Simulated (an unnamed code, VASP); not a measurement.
# BaAgP: PBE and HSE06

The system is a crystal of composition BaAgP. A run at the HSE06 level (6 atoms, 6×6×2 k mesh) needed 89 s in the unnamed code, on one NVIDIA H100 GPU and 2 threads of an AMD EPYC 7R13 (Zen 3).

Cell: 6 atoms, space group P6_3/mmc, edges of 4.502, 4.502 and 8.944 Å, angles of 90°, 90° and 120°, 26.17 Å³ per atom. Single point with forces, stress and bands on a path, computed with the unnamed code. Settings: plane waves to 420 eV with PAW; a 6×6×2 k mesh; no spin polarisation. HSE06 took 89 s on one NVIDIA H100 GPU and 2 threads of an AMD EPYC 7R13 (Zen 3). Result: gap 0.74 eV, pressure 0.1 GPa.

Another cell: 6 atoms, space group P6_3/mmc, edges of 4.515, 4.515 and 8.999 Å, angles of 90°, 90° and 120°, 26.47 Å³ per atom. Single point with forces, stress and fields on a grid, computed with VASP 6.6.1. Settings: plane waves to 500 eV with PAW (Ag, Ba_sv, P); a 12×12×4 k mesh; no spin polarisation; PBE+U (U = 6 eV on Ag). Result: gap 0.35 eV, pressure 0.7 GPa.

Each time is the wall time of a single run on a host shared with other jobs, which makes it rough. Other jobs may have used the GPU too. The times of the unnamed code are those of a development build of December 2026. Gaps are read on the k mesh, which can miss the band edges. The results hold for the settings shown, and need not be converged.
